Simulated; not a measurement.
How long does B2PLYP take for C4N4O4Sn?

C4N4O4Sn (SMILES O=C=[N][Sn]([N]=C=O)([N]=C=O)[N]=C=O) has 13 atoms, and is taken here as neutral and with spin multiplicity 3, which need not be its ground state. A run at the B2PLYP/def2-SVPD level (284 basis functions) finished in 7.0 s, on one NVIDIA H100 GPU and 4 threads of an AMD EPYC 7R13 (Zen 3).

Neighbour distances: Sn–N 1.97 to 1.98 Å, C–O 1.16 Å, C–N 1.21 Å. Single points, run with an electronic-structure code. Settings: unrestricted.

Method       Basis                         Energy (hartree)  Dipole (D)  Wall time  Hardware                                            Notes
HSE06        x2c-TZVPPall (432 functions)  −6848.46836       0.25        27 s       1 × NVIDIA H100 + 4 threads, AMD EPYC 7R13 (Zen 3)  also forces
LC-ωPBE      STO-3G (87 functions)         −6627.46649       –           4.5 s      4 threads, AMD EPYC 7R13 (Zen 3)                    no search from other starts
r²SCAN50-D4  def2-TZVPD (512 functions)    −886.27251        –           8.5 s      1 × NVIDIA H100 + 4 threads, AMD EPYC 7R13 (Zen 3)  core potential

No ratio to HSE06/x2c-TZVPPall is drawn for LC-ωPBE/STO-3G or r²SCAN50-D4/def2-TZVPD, since the runs differ in hardware or settings.

Another geometry was used too. Neighbour distances: Sn–N 2.07 to 2.08 Å, C–O 1.22 Å, C–N 1.27 Å. The geometry need not be a minimum. Single point with forces, run with an electronic-structure code. Settings: def2-SVPD (284 functions); unrestricted; density fitting; core potential. B2PLYP (16 frozen orbitals) took 7.0 s on one NVIDIA H100 GPU and 4 threads of an AMD EPYC 7R13 (Zen 3). Result: energy −885.22034 hartree.

The B2PLYP/def2-SVPD run was launched with:
    dft run in.yaml --threads 4 --pin off --events-out ev --progress --plain --max-ram 46080MiB --backend cuda --devices 0, --max-vram 37GiB

Each time is the wall time of a single run on a host shared with other jobs, which makes it rough. Other jobs may have used the GPU too. The program was a development build of December 2026, and later builds may differ in speed. Unless noted, its times include a search for a lower state from other starts. Results belong to these settings; their convergence is not shown here.
